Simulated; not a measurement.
# What HF and r²SCAN cost for C2H4B

C2H4B (SMILES [BH3-]C=[C]) has 7 atoms, and is taken here with a charge of −1 and with spin multiplicity 1. A run at the r²SCAN-D4/def2-SVPD level (92 basis functions) took 0.74 s, on 1 thread of an Intel Xeon 6975P-C (Granite Rapids). Every run below took under ten seconds.

Neighbour distances: C–C 1.26 Å, B–C 1.75 Å, C–H 1.08 Å, B–H 1.20 to 1.22 Å. Single points, computed with an electronic-structure code. Each one ran with 1 thread of an Intel Xeon 6975P-C (Granite Rapids).
- r²SCAN-D4 (def2-SVPD, 92 functions; no search from other starts): 0.74 s; energy −103.22734 hartree
- HF (STO-3G, 19 functions): 0.06 s; energy −101.24650 hartree

No cost ratio is given, since the runs differ in settings.

The r²SCAN-D4/def2-SVPD run was launched with `dft run input.yaml --threads 1 --pin off --max-ram 2610MiB --events-out events.jsonl --progress --plain --runs-dir runs`.

Times are wall-clock times, each measured once on a host shared with other jobs, which makes it rough. The times of the program are those of a development build of December 2026. Unless noted, its times include a search for a lower state from other starts. Results belong to these settings; their convergence is not shown here.
